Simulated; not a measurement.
# C7H4N2O at 3 levels of theory: results, times and hardware

C7H4N2O (SMILES C#Cc1nccc(C=O)n1) has 14 atoms, and is taken here as neutral and with spin multiplicity 1. A run at the CCSD(T)/def2-SVP level (160 basis functions) took 3.1 min, on 2 threads of an Intel Xeon at 2.5 GHz (Skylake/Cascade Lake). Every run below took under five minutes.

Neighbour distances: C–O 1.21 Å, C–N 1.33 to 1.35 Å, C–C 1.22 to 1.50 Å, C–H 1.07 to 1.12 Å. Single points, computed with an electronic-structure code. Hardware for each run: 2 threads of an Intel Xeon at 2.5 GHz (Skylake/Cascade Lake).

| Method | Basis | Energy (hartree) | Correlation energy (hartree) | Wall time | Notes |
| --- | --- | --- | --- | --- | --- |
| MP2 | def2-TZVPP (366 functions) | −452.92870 | −1.67919 | 65 s | 10 frozen orbitals |
| CCSD(T) | def2-SVP (160 functions) | −452.21015 | −1.47289 | 3.1 min | 10 frozen orbitals |

No ratio is drawn from the two times, since the runs differ in settings.

Another geometry was used too. Neighbour distances: C–O 1.20 Å, C–N 1.32 to 1.33 Å, C–C 1.20 to 1.48 Å, C–H 1.05 to 1.10 Å. Single point, computed with an electronic-structure code. Settings: def2-SVP (160 functions); no search from other starts. r²SCAN-D4 took 7.8 s on 2 threads of an Intel Xeon at 2.5 GHz (Skylake/Cascade Lake). Result: energy −453.19748 hartree, HOMO–LUMO gap 2.87 eV.

The CCSD(T)/def2-SVP run was launched with `dft run input.yaml --threads 2 --pin off --max-ram 5220MiB --events-out events.jsonl --progress --plain --runs-dir runs`.

Each time is the wall time of a single run on a host shared with other jobs, which makes it rough. The program was a development build of December 2026, and later builds may differ in speed. Unless noted, its times include a search for a lower state from other starts. Results belong to these settings; their convergence is not shown here.
